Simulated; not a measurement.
# Timings for AlBSiNH5: PBE, CCSD(T) and more

AlBSiNH5 has 9 atoms, and is taken here as neutral and with spin multiplicity 1. A run at the CCSD(T)/def2-TZVPP level (216 basis functions) needed 74 s, on 2 threads of an Arm Neoverse V1.

Neighbour distances include: Al–Si 2.78 Å, Si–N 1.64 Å, Al–N 1.99 Å, B–Si 2.02 Å. Single points, computed with an electronic-structure code. Settings: def2-TZVPP (216 functions). Hardware for each run: 2 threads of an Arm Neoverse V1.

| Method | Energy (hartree) | Correlation energy (hartree) | HOMO–LUMO gap (eV) | Wall time | Notes |
| --- | --- | --- | --- | --- | --- |
| PBE-D4 | −614.12550 | – | – | 3.5 s |  |
| r²SCAN-D4 | −614.41784 | – | – | 7.5 s |  |
| B3LYP-D4 | −614.58526 | – | – | 3.8 s |  |
| PBE0-D4 | −614.18418 | – | 2.97 | 4.3 s |  |
| ωB97M-V | −614.44162 | – | – | 13 s |  |
| CCSD(T) | −613.45875 | −0.57182 | – | 74 s | 12 frozen orbitals |

At the same numerical settings on the same kind of machine, r²SCAN-D4 took about 2.1 times as long as PBE-D4, ωB97M-V about 3.7 times and CCSD(T) about 21 times.

The CCSD(T) run was launched with `dft run in.yaml --threads 2 --pin off --events-out ev --progress --plain --max-ram 4352MiB`.

Each time is the wall time of a single run on a host shared with other jobs, which makes it rough. The times of the program are those of a development build of December 2026. Unless noted, its times include a search for a lower state from other starts. The results hold for the settings shown, and need not be converged.
